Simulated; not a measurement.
# What PBE and CCSD(T) cost for C2H2F2Ge

C2H2F2Ge (SMILES F[C]1=[CH][GeH]1[F]) has 7 atoms, and is taken here as neutral and with spin multiplicity 1. A run at the CCSD(T)/def2-TZVPP level (200 basis functions) needed 80 s, on 4 threads of an Arm Neoverse V2.

Neighbour distances include: Ge–F 1.74 Å, Ge–C 1.88 to 1.90 Å, C–F 1.32 Å, C–C 1.33 Å. Single points, run with an electronic-structure code. Each run used 4 threads of an Arm Neoverse V2.

| Method | Basis | Energy (hartree) | Correlation energy (hartree) | HOMO–LUMO gap (eV) | Dipole (D) | Wall time | Notes |
| --- | --- | --- | --- | --- | --- | --- | --- |
| PBE-D4 | def2-TZVPP (200 functions) | −2353.57205 | – | 5.52 | 1.92 | 1.6 s | also forces |
| r²SCAN-D4 | def2-TZVPP (200 functions) | −2354.03093 | – | 6.07 | 2.01 | 3.2 s | also forces |
| B3LYP-D4 | def2-TZVPP (200 functions) | −2354.21630 | – | 7.34 | 2.08 | 2.8 s | also forces |
| PBE0-D4 | def2-TZVPP (200 functions) | −2353.62320 | – | 7.83 | – | 2.0 s |  |
| ωB97X-V | def2-TZVPP (200 functions) | −2353.88176 | – | 12.35 | – | 5.0 s |  |
| B2PLYP | def2-TZVPP (200 functions) | −2353.62410 | – | – | – | 3.6 s | 13 frozen orbitals |
| MP2 | def2-QZVPP (377 functions) | −2352.63576 | −1.38380 | – | – | 12 s | 13 frozen orbitals |
| CCSD(T) | def2-TZVPP (200 functions) | −2352.29889 | −1.10158 | – | – | 80 s | 13 frozen orbitals |

At the same numerical settings on the same kind of machine, r²SCAN-D4/def2-TZVPP took about 2.0 times as long as PBE-D4/def2-TZVPP, and B3LYP-D4/def2-TZVPP about 1.7 times. No ratio to PBE-D4/def2-TZVPP is drawn for the other higher levels, since the runs differ in settings.

The CCSD(T)/def2-TZVPP run was launched with `dft run in.yaml --threads 4 --pin off --events-out ev --progress --plain --max-ram 10444MiB`.

Times are wall-clock times, each measured once on a shared host, where other jobs can slow it. The program was a development build of December 2026, and later builds may differ in speed. Unless noted, its times include a search for a lower state from other starts. Results belong to these settings; their convergence is not shown here.
